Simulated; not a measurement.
# Timings for CaIr2S4: PBE and r²SCAN

The system is a crystal of composition CaIr2S4. A run at the r²SCAN level (7 atoms, 12×12×4 k mesh) took 20 s, on 1 thread of an Intel Xeon 6975P-C (Granite Rapids). Every run below took under a minute.

Cell: 7 atoms, space group P-3m1, edges of 3.687, 3.687 and 11.751 Å, angles of 90°, 90° and 120°, 19.76 Å³ per atom. Single points with forces and stress, run with an electronic-structure code. Settings: no spin polarisation. Each run used 1 thread of an Intel Xeon 6975P-C (Granite Rapids).

| Method | Basis | k mesh | Gap (eV) | Pressure (GPa) | Largest force (eV/Å) | Wall time |
| --- | --- | --- | --- | --- | --- | --- |
| PBE | PAW, 420 eV | 6×6×1 | 0.96 | 0.0 | 0.018 | 1.5 s |
| r²SCAN | PAW, 500 eV | 12×12×4 | 1.12 | −1.6 | 0.108 | 20 s |

No cost ratio is given, since the runs differ in settings.

The r²SCAN run was launched with `dft run input.yaml --threads 1 --pin off --max-ram 2560MiB --backend cpu --events-out ev --progress --plain --runs-dir out`.

Each time is the wall time of a single run on a shared host, where other jobs can slow it. The program was a development build of December 2026, and later builds may differ in speed. Gaps are read on the k mesh, which can miss the band edges. The results hold for the settings shown, and need not be converged.
